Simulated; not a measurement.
# Timings for Si2H7OClF2: PBE, CCSD(T) and more

Si2H7OClF2 has 13 atoms, and is taken here as neutral and with spin multiplicity 1. A run at the CCSD(T)/def2-TZVPP level (317 basis functions) took 4.9 s, on one NVIDIA H100 GPU and 4 threads of an AMD EPYC 7R13 (Zen 3).

Neighbour distances: Si–Cl 2.03 Å, Si–F 1.57 to 1.58 Å, Si–H 1.47 to 1.49 Å, O–H 0.96 Å. No bond of normal length joins SiHClF2, SiH4 and H2O, which come within 2.15 Å. The geometry need not be a minimum. Single points, computed with an electronic-structure code.

| Method | Basis | Energy (hartree) | Correlation energy (hartree) | HOMO–LUMO gap (eV) | Wall time | Hardware | Notes |
| --- | --- | --- | --- | --- | --- | --- | --- |
| LDA | def2-TZVPP (317 functions) | −1312.95435 | – | – | 5.5 s | 1 × NVIDIA H100 + 4 threads, AMD EPYC 7R13 (Zen 3) |  |
| PBE-D4 | def2-TZVPP (317 functions) | −1317.87045 | – | – | 4.8 s | 1 × NVIDIA H100 + 4 threads, AMD EPYC 7R13 (Zen 3) |  |
| B97M-V | def2-TZVPP (317 functions) | −1318.27657 | – | – | 4.5 s | 1 × NVIDIA H100 + 4 threads, AMD EPYC 7R13 (Zen 3) |  |
| r²SCAN-D4 | def2-TZVPP (317 functions) | −1318.43730 | – | – | 5.5 s | 1 × NVIDIA H100 + 4 threads, AMD EPYC 7R13 (Zen 3) |  |
| HF | STO-3G (49 functions) | −1299.81263 | – | – | 0.25 s | 4 threads, AMD EPYC 7R13 (Zen 3) |  |
| B3LYP-D4 | def2-TZVPP (317 functions) | −1318.72122 | – | – | 3.1 s | 1 × NVIDIA H100 + 4 threads, AMD EPYC 7R13 (Zen 3) |  |
| PBE0-D4 | def2-TZVPP (317 functions) | −1317.97040 | – | 9.41 | 2.8 s | 1 × NVIDIA H100 + 4 threads, AMD EPYC 7R13 (Zen 3) |  |
| ωB97M-V | def2-TZVPP (317 functions) | −1318.48809 | – | – | 3.2 s | 1 × NVIDIA H100 + 4 threads, AMD EPYC 7R13 (Zen 3) |  |
| PBE-QIDH | def2-TZVPP (317 functions) | −1317.68651 | – | – | 2.6 s | 1 × NVIDIA H100 + 4 threads, AMD EPYC 7R13 (Zen 3) | 18 frozen orbitals |
| MP2 | def2-QZVPP (591 functions) | −1316.89675 | −1.32351 | – | 2.9 s | 1 × NVIDIA H100 + 4 threads, AMD EPYC 7R13 (Zen 3) | 18 frozen orbitals |
| RPA@PBE | def2-TZVPP (317 functions) | −1317.41343 | −1.96867 | – | 2.8 s | 1 × NVIDIA H100 + 4 threads, AMD EPYC 7R13 (Zen 3) | 18 frozen orbitals |
| CCSD(T) | def2-TZVPP (317 functions) | −1316.83784 | −1.30980 | – | 4.9 s | 1 × NVIDIA H100 + 4 threads, AMD EPYC 7R13 (Zen 3) | 18 frozen orbitals |

No ratio to PBE-D4/def2-TZVPP is drawn for the higher levels, because of different settings or a GPU on a shared host.

The CCSD(T)/def2-TZVPP run was launched with `dft run in.yaml --threads 4 --pin off --events-out ev --progress --plain --max-ram 66560MiB --backend cuda --devices 0, --max-vram 37GiB`.

Each time is the wall time of a single run on a shared host, where other jobs can slow it. Other jobs may have used the GPU too. The program was a development build of December 2026, and later builds may differ in speed. Unless noted, its times include a search for a lower state from other starts. Results belong to these settings; their convergence is not shown here.
